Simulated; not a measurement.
# How long does PBE0 take for C3H12OSiTi?

C3H12OSiTi has 18 atoms, and is taken here as neutral and with spin multiplicity 3, which need not be its ground state. A run at the PBE0-D4/def2-TZVP level (278 basis functions) needed 73 s, on 4 threads of an Arm Neoverse V2. Every run below took under five minutes.

Neighbour distances include: Ti–O 1.77 Å, Ti–C 2.06 Å, Si–O 1.66 Å, Si–H 1.49 Å. Single points, computed with an electronic-structure code. Settings: def2-TZVP (278 functions); unrestricted; no search from other starts. Each run used 4 threads of an Arm Neoverse V2.

| Method | Energy (hartree) | Wall time | Notes |
| --- | --- | --- | --- |
| PBE-D4 | −1335.14764 | 18 s | started from an earlier run |
| r²SCAN-D4 | −1335.60051 | 41 s | started from an earlier run |
| PBE0-D4 | −1335.20688 | 73 s |  |

No ratio to PBE-D4 is drawn for r²SCAN-D4 or PBE0-D4, because of different settings or a start from an earlier run.

The PBE0-D4 run was launched with `dft run in.yaml --threads 4 --pin off --events-out ev --progress --plain --max-ram 4787MiB`.

Each time is the wall time of a single run on a shared host, where other jobs can slow it. The times of the program are those of a development build of December 2026. The results hold for the settings shown, and need not be converged.
